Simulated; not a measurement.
# The cost of calculations on Mn2Ga5

The system is a crystal of composition Mn2Ga5. A relaxation of cell and atoms at the r²SCAN level (14 atoms, 4×4×14 k mesh) needed 9.3 min, on 4 threads of a virtual AMD Turin (Zen 5).

Starting cell: 14 atoms, space group P4/mbm, edges of 8.859, 8.859 and 2.709 Å, angles of 90°, 15.19 Å³ per atom. Relaxations of cell and atoms, computed with an electronic-structure code. Further output: populations. Settings: a 4×4×14 k mesh; spin-polarised.

| Method | Basis | Relaxed volume (Å³/atom) | Gap (eV) | Net moment (μB) | Wall time | Hardware | Notes |
| --- | --- | --- | --- | --- | --- | --- | --- |
| PBE | PAW, 420 eV | 14.94 | none | 8.66 | 11 min | 1 thread, Intel Xeon 6975P-C (Granite Rapids) |  |
| PBEsol | PAW, 420 eV | 14.16 | none | 8.13 | 2.8 min | 4 threads, AMD EPYC 9R45 (Zen 5) | also fields on a grid |
| r²SCAN | PAW, 500 eV | 14.87 | none | 10.24 | 9.3 min | 4 threads, virtual AMD Turin (Zen 5) | also fields on a grid |

No ratio to PBE is drawn for r²SCAN, since the runs differ in hardware and settings.

The r²SCAN run was launched with `dft run input.yaml --threads 4 --pin off --max-ram 10240MiB --backend cpu --events-out ev --progress --plain --runs-dir out`.

Each time is the wall time of a single run on a host shared with other jobs, which makes it rough. The program was a development build of December 2026, and later builds may differ in speed. With spin, its times can include a search for a lower state. Some runs may not have reached the lowest state. The results hold for the settings shown, and need not be converged.
